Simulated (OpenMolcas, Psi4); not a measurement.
The cost of calculations on CH3Cl2Si

CH3Cl2Si (SMILES [CH2][SiH](Cl)Cl) has 7 atoms, and is taken here as neutral and with spin multiplicity 4, which need not be its ground state. A run at the CCSD(T)/6-31G* level (74 basis functions) finished in 87 s in Psi4, on 1 thread of an Intel Xeon Platinum 8259CL (Cascade Lake).

Neighbour distances: Si–Cl 2.05 Å, Si–C 1.82 Å, Si–H 1.48 Å, C–H 1.08 to 1.09 Å. Single points, computed with Psi4 1.11. Settings: 6-31G* (74 functions); unrestricted. Each run used 1 thread of an Intel Xeon Platinum 8259CL (Cascade Lake).

Method      Energy (hartree)  Correlation energy (hartree)  Dipole (D)  Wall time  Notes
PBE         −1248.93717       –                             2.24        35 s
r²SCAN      −1249.40843       –                             2.38        2.7 min    also forces
HF          −1247.21847       –                             3.12        12 s       also forces
B3LYP       −1249.55025       –                             1.08        48 s       also forces
PBE0        −1249.03467       –                             2.40        87 s       also forces
ωB97M-V     −1249.40111       –                             2.57        11 min
DSD-PBEP86  −1248.39917       –                             –           66 s       16 frozen orbitals; density fitting for correlation
MP2         −1247.67615       −0.45767                      –           9.0 s      16 frozen orbitals
MP3         −1247.71877       −0.50030                      –           17 s       16 frozen orbitals
CCSD        −1247.72790       −0.50943                      –           61 s       16 frozen orbitals
CCSD(T)     −1247.74710       −0.52862                      –           87 s       16 frozen orbitals

With matching settings and hardware, CCSD(T) took about 9.7 times as long as MP2. No ratio to MP2 is drawn for MP3, because of possibly different loads on the hosts. MP2 gives 87 % of the correlation energy of CCSD(T). The T1 diagnostic reaches 0.065, so coupled cluster is less dependable here than usual.

The geometry is the same as above. Single points, run with OpenMolcas 26.06. Settings: 6-31G* (74 functions); unrestricted. Each run used 1 thread of an AMD EPYC 7R43 (Zen 3).

Method  Energy (hartree)  Dipole (D)
PBE     −1248.93717       2.24
r²SCAN  −1249.40861       2.38
HF      −1247.24935       4.42
PBE0    −1249.03467       2.40

The CCSD(T) run was launched with:
    psi4 -i job.in -o job.out -n 1

Times are wall-clock times, each measured once on a host shared with other jobs, which makes it rough. Results belong to these settings; their convergence is not shown here.
